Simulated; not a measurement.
# Al48AsN47: results and run times by method

The system is a supercell of composition Al48AsN47 with a charge of +1 per cell. A run at the HSE06 level (96 atoms, 1×1×1 shifted k mesh) took 8.1 min, on 8 threads of an Arm Neoverse V2, building on an earlier run. Every run below took under ten minutes.

Cell: 96 atoms, edges of 10.842, 10.842 and 10.035 Å, angles of 90°, 90° and 120°, 10.64 Å³ per atom. Single points with forces, run with an electronic-structure code. Settings: spin-polarised; total moment held. Each run used 8 threads of an Arm Neoverse V2.

| Method | Basis | k mesh | Gap (eV) | Largest force (eV/Å) | Net moment (μB) | Wall time | Notes |
| --- | --- | --- | --- | --- | --- | --- | --- |
| PBE | PAW (an earlier set), 420 eV | 2×2×2 shifted | 0.29 | 0.032 | 1.00 | 1.9 min | started from an earlier run; also populations, field gradients and analysis of states |
| r²SCAN | PAW (an earlier set), 500 eV | 1×1×1 shifted | 0.59 | 0.178 | 1.00 | 58 s |  |
| HSE06 | PAW (an earlier set), 420 eV | 1×1×1 shifted | 1.21 | 0.340 | 1.00 | 8.1 min | started from an earlier run; also populations, field gradients and analysis of states |

No ratio to PBE is drawn for r²SCAN or HSE06, since the runs differ in settings.

The HSE06 run was launched with `dft run input.yaml --threads 8 --pin off --max-ram 19783MiB --backend cpu --events-out ev --progress --plain --runs-dir out`.

Each time is the wall time of a single run on a shared host, where other jobs can slow it. The times of the program are those of a development build of December 2026. With spin, its times can include a search for a lower state. Gaps lie between the cell's highest filled and lowest empty level on the k mesh. Results belong to these settings; their convergence is not shown here.
